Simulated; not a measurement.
# Zr2Cu3Si3Te at 2 levels of theory: results, times and hardware

The system is a crystal of composition Zr2Cu3Si3Te. A run at the r²SCAN level (9 atoms, 8×6×6 k mesh) finished in 61 s, on 1 thread of an Intel Xeon 6975P-C (Granite Rapids). Every run below took under five minutes.

Cell: 9 atoms, space group Amm2, edges of 3.766, 6.682 and 6.682 Å, angles of 116.2°, 90° and 90°, 16.77 Å³ per atom. Single points with forces and stress, run with an electronic-structure code. Settings: no spin polarisation. Each one ran with 1 thread of an Intel Xeon 6975P-C (Granite Rapids).
- PBE (plane waves to 420 eV with PAW; 6×4×4 mesh): 14 s; no gap, pressure −0.1 GPa, largest force 0.019 eV/Å
- r²SCAN (plane waves to 500 eV with PAW; 8×6×6 mesh): 61 s; no gap, pressure −1.8 GPa, largest force 0.296 eV/Å

No ratio is drawn from the two times, since the runs differ in settings.

The r²SCAN run was launched with `dft run input.yaml --threads 1 --pin off --max-ram 2560MiB --backend cpu --events-out ev --progress --plain --runs-dir out`.

Times are wall-clock times, each measured once on a host shared with other jobs, which makes it rough. The program was a development build of December 2026, and later builds may differ in speed. The results hold for the settings shown, and need not be converged.
